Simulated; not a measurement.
What PBE and full CI cost for InH3

InH3 has 4 atoms, and is taken here as neutral and with spin multiplicity 1. A run at the full CI/def2-SVP level (41 basis functions) needed 37 s, on 1 thread of an Arm Neoverse V2.

Neighbour distances: In–H 1.76 Å, H–H 0.77 Å. No bond of normal length joins InH and H2, which come within 2.40 Å. Single points, computed with an electronic-structure code. Settings: core potential.

Method    Basis                      Energy (hartree)  Correlation energy (hartree)  Dipole (D)  Wall time  Hardware                         Notes
PBE       def2-TZVPP (92 functions)  −191.87074        –                             –           3.1 s      1 thread, Intel Xeon at 2.5 GHz  unrestricted
r²SCAN    def2-TZVPP (92 functions)  −191.94186        –                             1.34        5.5 s      1 thread, Intel Xeon at 2.5 GHz  unrestricted; also forces
HF        def2-TZVPP (92 functions)  −190.89312        –                             –           6.5 s      1 thread, Intel Xeon at 2.5 GHz  unrestricted
B3LYP     def2-TZVPP (92 functions)  −191.95712        –                             –           3.2 s      1 thread, Intel Xeon at 2.5 GHz  unrestricted
HSE06     def2-TZVPP (92 functions)  −191.86793        –                             –           3.7 s      1 thread, Intel Xeon at 2.5 GHz  unrestricted
PBE0      def2-TZVPP (92 functions)  −191.86991        –                             1.28        4.3 s      1 thread, Intel Xeon at 2.5 GHz  unrestricted; also forces
PBE-QIDH  def2-TZVPP (92 functions)  −191.57912        –                             –           11 s       1 thread, Intel Xeon at 2.5 GHz  9 frozen orbitals; unrestricted
MP2       def2-SVP (41 functions)    −190.95707        −0.07410                      –           1.6 s      1 thread, Intel Xeon at 2.5 GHz  9 frozen orbitals; also forces
RPA@PBE   def2-TZVPP (92 functions)  −191.08434        −0.21098                      –           6.0 s      1 thread, Intel Xeon at 2.5 GHz  9 frozen orbitals; unrestricted
CCSD(T)   def2-SVP (41 functions)    −190.98401        −0.10104                      –           0.45 s     1 thread, Arm Neoverse V2        9 frozen orbitals; unrestricted; no search from other starts
CCSDT(Q)  def2-TZVPP (92 functions)  −191.00902        −0.11617                      –           48 s       1 thread, Intel Xeon at 2.5 GHz  9 frozen orbitals
CCSDTQ    def2-SVP (41 functions)    −190.98436        −0.10139                      –           13 s       1 thread, Arm Neoverse V2        9 frozen orbitals
full CI   def2-SVP (41 functions)    −190.98436        –                             –           37 s       1 thread, Arm Neoverse V2        9 frozen orbitals

On like hardware and at like settings, full CI/def2-SVP took about 2.9 times as long as CCSDTQ/def2-SVP.

The full CI/def2-SVP run was launched with:
    dft run in.yaml --threads 1 --pin off --events-out ev --progress --plain --max-ram 2393MiB

Each time is the wall time of a single run on a host shared with other jobs, which makes it rough. The program was a development build of December 2026, and later builds may differ in speed. Unless noted, its times include a search for a lower state from other starts. The results hold for the settings shown, and need not be converged.
